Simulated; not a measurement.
Timings for Au2H: PBE, CCSD(T) and more

Au2H has 3 atoms, and is taken here with a charge of +1 and with spin multiplicity 1. A run at the CCSD(T)/def2-TZVPP level (126 basis functions) took 9.5 s, on 4 threads of an Arm Neoverse V1, building on an earlier run. Every run below took under ten seconds.

Neighbour distances: Au–Au 2.62 Å, Au–H 1.71 Å. Single points, computed with an electronic-structure code. Settings: core potential; started from an earlier run. Each run used 4 threads of an Arm Neoverse V1.

Method      Basis                       Energy (hartree)  Correlation energy (hartree)  HOMO–LUMO gap (eV)  Wall time  Notes
PBE-D4      def2-TZVP (86 functions)    −271.86522        –                             2.80                0.70 s     no search from other starts
revPBE-D4   def2-TZVP (86 functions)    −271.96429        –                             2.83                0.70 s     no search from other starts
B97M-V      def2-TZVP (86 functions)    −271.75912        –                             3.18                3.0 s      no search from other starts
r²SCAN-D4   def2-TZVP (86 functions)    −271.89624        –                             3.20                1.4 s      no search from other starts
PBE0-D4     def2-TZVP (86 functions)    −271.77596        –                             4.95                1.4 s      also forces
r²SCAN0-D4  def2-TZVP (86 functions)    −271.77748        –                             5.23                1.6 s      no search from other starts
r²SCANh-D4  def2-TZVP (86 functions)    −271.84814        –                             4.02                1.4 s      no search from other starts
PBE-QIDH    def2-TZVP (86 functions)    −271.39560        –                             –                   1.4 s      no frozen orbitals; no search from other starts
MP2         def2-TZVP (86 functions)    −270.74044        −0.81600                      –                   0.45 s     no frozen orbitals; no search from other starts
RPA@PBE     def2-TZVP (86 functions)    −270.93596        −1.06255                      –                   1.4 s      no frozen orbitals; no search from other starts
CCSD(T)     def2-TZVPP (126 functions)  −271.09266        −1.16584                      –                   9.5 s      no frozen orbitals; no search from other starts

No ratio to PBE-D4/def2-TZVP is drawn for the higher levels, because of different settings or a start from an earlier run.

The CCSD(T)/def2-TZVPP run was launched with:
    dft run in.yaml --threads 4 --pin off --events-out ev --progress --plain --max-ram 3916MiB

Times are wall-clock times, each measured once on a host shared with other jobs, which makes it rough. The program was a development build of December 2026, and later builds may differ in speed. Unless noted, its times include a search for a lower state from other starts. Results belong to these settings; their convergence is not shown here.
